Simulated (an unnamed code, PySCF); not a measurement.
# C5H11FO at 5 levels of theory: results, times and hardware

C5H11FO (SMILES CCCOC(C)F) has 18 atoms, and is taken here as neutral and with spin multiplicity 1. A run at the CCSD(T)/def2-SVP level (153 basis functions) needed 38 s in the unnamed code, on 4 threads of an Arm Neoverse V2.

Neighbour distances: C–F 1.40 Å, C–O 1.37 to 1.42 Å, C–C 1.52 to 1.53 Å, C–H 1.08 to 1.11 Å. TDDFT calculations with polarisability, computed with PySCF 2.14.0 (with in-house routines). Settings: density fitting. Each one ran with 1 thread of an Arm Neoverse V1.
- LDA (6-31++G**, 192 functions; 1 singlet and 2 triplets; Tamm–Dancoff): lowest singlet excitation 6.30 eV, HOMO–LUMO gap 6.27 eV
- PBE0 (def2-SVPD, 234 functions; 6 singlets and 2 triplets): lowest singlet excitation 7.90 eV, HOMO–LUMO gap 9.04 eV

Another geometry was used too. Neighbour distances: C–F 1.40 Å, C–O 1.37 to 1.42 Å, C–C 1.51 to 1.53 Å, C–H 1.10 to 1.11 Å. Single points, computed with the unnamed code. Hardware for each run: 4 threads of an Arm Neoverse V2.
- MP2 (def2-TZVPP, 371 functions; 7 frozen orbitals): 8.4 s; energy −371.55306 hartree, correlation energy −1.35659 hartree
- CCSD(T) (def2-SVP, 153 functions; 7 frozen orbitals): 38 s; energy −370.95487 hartree, correlation energy −1.18609 hartree

No ratio is drawn from the two times, since the runs differ in settings.

Another geometry was used too. Neighbour distances: C–F 1.40 Å, C–O 1.37 to 1.42 Å, C–C 1.52 to 1.53 Å, C–H 1.09 to 1.11 Å. Single point, computed with the unnamed code. Settings: def2-SVP (153 functions); no search from other starts. r²SCAN-D4 took 1.8 s on 4 threads of an Arm Neoverse V2. Result: energy −371.73968 hartree.

The CCSD(T)/def2-SVP run was launched with `dft run input.yaml --threads 4 --pin off --max-ram 7830MiB --events-out events.jsonl --progress --plain --runs-dir runs`.

Times are wall-clock times, each measured once on a shared host, where other jobs can slow it. The unnamed code was a development build of December 2026, and later builds may differ in speed. Unless noted, its times include a search for a lower state from other starts. Results belong to these settings; their convergence is not shown here.
